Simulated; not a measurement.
# Pb23SnO48: results and run times by method

The system is a periodic cell of composition Pb23SnO48. A run at the HSE06 level (72 atoms, 1×1×1 k mesh) took 24 s, on one NVIDIA GB200 GPU and 8 threads of an Arm Neoverse V2. Every run below took under a minute.

Cell: 72 atoms, edges of 9.978, 9.976 and 10.198 Å, angles of 90°, 14.10 Å³ per atom. Single point with forces, populations and analysis of states, run with an electronic-structure code. Settings: plane waves to 420 eV with PAW; a 1×1×1 k mesh; no spin polarisation. HSE06 took 24 s on one NVIDIA GB200 GPU and 8 threads of an Arm Neoverse V2. Result: gap 0.27 eV, largest force 0.189 eV/Å.

At one k point in this cell, the results of HSE06 may be off.

Starting cell: 72 atoms, space group P1, edges of 9.967, 9.967 and 10.194 Å, angles of 90°, 14.07 Å³ per atom. Relaxation of the atoms and part of the cell, computed with an electronic-structure code. Further output: populations. Settings: plane waves to 420 eV with PAW; a 1×1×1 shifted k mesh; no spin polarisation; symmetry off. PBEsol took 8.3 s on one NVIDIA GB200 GPU and 8 threads of an Arm Neoverse V2. Result: relaxed volume 14.10 Å³/atom, gap 0.43 eV.

The HSE06 run was launched with `dft run in.yaml --threads 8 --pin off --max-ram 118750MiB --runs-dir r --events-out ev --progress --plain --backend cuda --devices 0, --max-vram 170GiB`.

Times are wall-clock times, each measured once on a shared host, where other jobs can slow it. Other jobs may have used the GPU too. The times of the program are those of a development build of December 2026. Gaps are read on the k mesh, which can miss the band edges. Results belong to these settings; their convergence is not shown here.
